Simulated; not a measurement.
C2H6AlClO at 11 levels of theory: results, times and hardware

C2H6AlClO has 11 atoms, and is taken here as neutral and with spin multiplicity 1. A run at the CCSD(T)/def2-TZVPP level (261 basis functions) needed 2.5 min, on 4 threads of an Arm Neoverse V1. Every run below took under five minutes.

Neighbour distances include: Al–Cl 2.19 Å, Al–C 2.08 Å, C–O 1.29 Å, C–C 1.47 Å. Single points, computed with an electronic-structure code. Each run used 4 threads of an Arm Neoverse V1.

Method     Basis                       Energy (hartree)  Correlation energy (hartree)  HOMO–LUMO gap (eV)  Dipole (D)  Wall time  Notes
LDA        def2-TZVPP (261 functions)  −853.93246        –                             2.19                –           1.4 s
revPBE-D4  def2-TZVPP (261 functions)  −857.60757        –                             2.41                –           2.2 s
B97M-V     def2-TZVPP (261 functions)  −857.58171        –                             3.05                –           11 s
r²SCAN-D4  def2-TZVPP (261 functions)  −857.62992        –                             2.88                7.08        5.5 s      also forces
BHLYP-D4   def2-TZVPP (261 functions)  −857.69597        –                             7.14                –           3.5 s
HSE06-D4   def2-TZVPP (261 functions)  −857.30822        –                             3.87                –           3.6 s
PBE0-D4    def2-TZVPP (261 functions)  −857.33077        –                             4.66                –           3.2 s
B2PLYP     def2-TZVPP (261 functions)  −857.39808        –                             –                   –           6.0 s      13 frozen orbitals
MP2        def2-QZVPP (491 functions)  −856.54532        −0.90423                      –                   –           22 s       13 frozen orbitals
RPA@PBE    def2-TZVPP (261 functions)  −856.95892        −1.41416                      –                   –           5.5 s      13 frozen orbitals
CCSD(T)    def2-TZVPP (261 functions)  −856.54092        −0.92719                      –                   –           2.5 min    13 frozen orbitals

On like hardware and at like settings, B2PLYP/def2-TZVPP took about 4.3 times as long as LDA/def2-TZVPP, RPA@PBE/def2-TZVPP about 3.9 times and CCSD(T)/def2-TZVPP about 110 times. No ratio to LDA/def2-TZVPP is drawn for r²SCAN-D4/def2-TZVPP or MP2/def2-QZVPP, since the runs differ in settings.

The CCSD(T)/def2-TZVPP run was launched with:
    dft run in.yaml --threads 4 --pin off --events-out ev --progress --plain --max-ram 10444MiB

Each time is the wall time of a single run on a shared host, where other jobs can slow it. The times of the program are those of a development build of December 2026. Unless noted, its times include a search for a lower state from other starts. Results belong to these settings; their convergence is not shown here.
